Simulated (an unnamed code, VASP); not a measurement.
# How long does HSE06 take for K12Br12?

The system is a slab of composition K12Br12. A run at the HSE06 level (24 atoms, 4×3×1 k mesh) needed 37 s in the unnamed code, on one NVIDIA GB300 GPU and 8 threads of an Arm Neoverse V2.

Cell: 24 atoms, edges of 4.632, 6.550 and 38.474 Å, angles of 90°. Single point with forces, populations and analysis of states, run with the unnamed code. Settings: plane waves to 420 eV with PAW; a 4×3×1 k mesh; no spin polarisation. HSE06 took 37 s on one NVIDIA GB300 GPU and 8 threads of an Arm Neoverse V2. Result: gap 5.06 eV, largest force 0.095 eV/Å.

Another structure of this composition: 24 atoms, edges of 18.953, 4.738 and 22.051 Å, angles of 90°. Single point with forces and stress, computed with VASP 6.6.1. Settings: plane waves to 520 eV with PAW (Br, K_sv); a 2×6×1 k mesh; no spin polarisation; PBE. Result: gap 4.30 eV, largest force 0.058 eV/Å.

The HSE06 run was launched with `dft run in.yaml --threads 8 --pin off --max-ram 118750MiB --runs-dir r --events-out ev --progress --plain --backend cuda --devices 0,`.

Each time is the wall time of a single run on a shared host, where other jobs can slow it. Other jobs may have used the GPU too. The unnamed code was a development build of December 2026, and later builds may differ in speed. Gaps lie between the cell's highest filled and lowest empty level on the k mesh. The results hold for the settings shown, and need not be converged.
